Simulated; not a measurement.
# The cost of calculations on AlNH3F3

AlNH3F3 has 8 atoms, and is taken here as neutral and with spin multiplicity 1. A geometry optimisation at the B3LYP/def2-SVP level (89 basis functions) finished in 32 s, on 2 threads of an Arm Neoverse V1. Every run below took under a minute.

Neighbour distances at the start: Al–F 1.65 Å, Al–N 1.87 Å, F–H 0.93 Å, N–H 1.02 Å. No bond of normal length joins AlNH2F2 and HF, which come within 2.25 Å. Geometry optimisation, computed with an electronic-structure code. Settings: def2-SVP (89 functions). B3LYP took 32 s on 2 threads of an Arm Neoverse V1. Result: energy −598.45991 hartree, dipole 6.40 D.

Neighbour distances at the start: Al–F 1.69 Å, Al–N 1.88 Å, F–H 0.94 Å, N–H 1.02 to 1.03 Å. No bond of normal length joins AlNH2F2 and HF, which come within 2.25 Å. Geometry optimisation, run with an electronic-structure code. Settings: cc-pVDZ (89 functions). PBE-D4 took 26 s on 2 threads of an Arm Neoverse V1. Result: energy −598.30098 hartree, dipole 6.30 D.

The B3LYP/def2-SVP run was launched with `dft run input.yaml --threads 2 --pin off --max-ram 3072MiB --backend cpu --events-out ev --progress --plain --runs-dir out`.

Each time is the wall time of a single run on a shared host, where other jobs can slow it. The times of the program are those of a development build of December 2026. Unless noted, its times include a search for a lower state from other starts. Results belong to these settings; their convergence is not shown here.
